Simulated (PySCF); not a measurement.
# C5H6F4O: results and run times by method

C5H6F4O (SMILES CC(=O)C(F)(F)CC(F)F) has 16 atoms, and is taken here as neutral and with spin multiplicity 1. A run at the B3LYP/def2-SVP level (170 basis functions) finished in 14 s in PySCF, on 1 thread of an Arm Neoverse V1. Every run below took under a minute.

Neighbour distances: C–F 1.35 to 1.37 Å, C–O 1.20 Å, C–C 1.49 to 1.56 Å, C–H 1.09 to 1.10 Å. NMR calculation, computed with PySCF 2.14.0 (with in-house routines). Settings: pcSseg-1 (200 functions); density fitting; continuum solvent, water. B97-2 took 35 s on 1 thread of an Arm Neoverse V1. Result: mean C shielding 83.4 ppm, mean H shielding 28.30 ppm, HOMO–LUMO gap 6.29 eV.

The geometry is the same as above. Single point, computed with PySCF 2.14.0 (with in-house routines). Settings: def2-SVP (170 functions); density fitting; continuum solvent, water. B3LYP took 14 s on 1 thread of an Arm Neoverse V1. Result: energy −668.23814 hartree, HOMO–LUMO gap 6.14 eV, dipole 2.54 D.

Times are wall-clock times, each measured once on a host shared with other jobs, which makes it rough. The results hold for the settings shown, and need not be converged.
